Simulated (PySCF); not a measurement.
# Timings for Ga2H3Cl2F: PBE0 and B3LYP

Ga2H3Cl2F (SMILES [F][GaH-]1[Cl+][GaH2-][Cl+]1) has 8 atoms, and is taken here as neutral and with spin multiplicity 1. A TDDFT calculation at the B3LYP/def2-SVPD level (177 basis functions) finished in 31 s in PySCF, on 1 thread of an Arm Neoverse V1.

Neighbour distances: Ga–Cl 2.28 Å, Ga–F 1.74 Å, Ga–H 1.52 to 1.55 Å. TDDFT calculation with polarisability, computed with PySCF 2.14.0 (with in-house routines). Settings: def2-SVPD (177 functions); density fitting. B3LYP (8 singlets and 3 triplets) took 31 s on 1 thread of an Arm Neoverse V1. Result: lowest singlet excitation 6.39 eV, HOMO–LUMO gap 7.39 eV.

The geometry is the same as above. NMR calculation with field gradients and fields on a grid, run with PySCF 2.14.0 (with in-house routines). Settings: pcSseg-1 (162 functions); density fitting. PBE0 took 47 s on 1 thread of an Arm Neoverse N1. Result: mean H shielding 26.37 ppm, HOMO–LUMO gap 8.04 eV.

Each time is the wall time of a single run on a host shared with other jobs, which makes it rough. The results hold for the settings shown, and need not be converged.
